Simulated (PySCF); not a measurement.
C3H7NSSi: results and run times by method

C3H7NSSi (SMILES CS[SiH](C)C#N) has 13 atoms, and is taken here as neutral and with spin multiplicity 1. An NMR calculation at the B3LYP/pcSseg-1 level (151 basis functions) needed 13 s in PySCF, on 1 thread of an Arm Neoverse V2. Every run below took under a minute.

Neighbour distances include: Si–S 2.13 Å, C–S 1.82 Å, Si–C 1.86 to 1.87 Å, C–N 1.16 Å. NMR calculations, computed with PySCF 2.14.0 (with in-house routines). Settings: pcSseg-1 (151 functions); density fitting.

Method  Mean C shielding (ppm)  Mean H shielding (ppm)  HOMO–LUMO gap (eV)  Wall time  Hardware
LDA     135.5                   28.89                   4.32                13 s       1 thread, Arm Neoverse V2
PBE     136.1                   29.30                   4.48                16 s       1 thread, Arm Neoverse V2
B3LYP   134.2                   29.54                   6.18                13 s       1 thread, Arm Neoverse V2
PBE0    139.0                   29.40                   6.62                12 s       1 thread, Intel Xeon Platinum 8488C (Sapphire Rapids)

At the same numerical settings on the same kind of machine, B3LYP took about 0.78 times as long as PBE. A ratio under one can come from fewer iterations or a quieter host. No ratio to PBE is drawn for PBE0, since the runs differ in hardware.

Times are wall-clock times, each measured once on a host shared with other jobs, which makes it rough. Results belong to these settings; their convergence is not shown here.
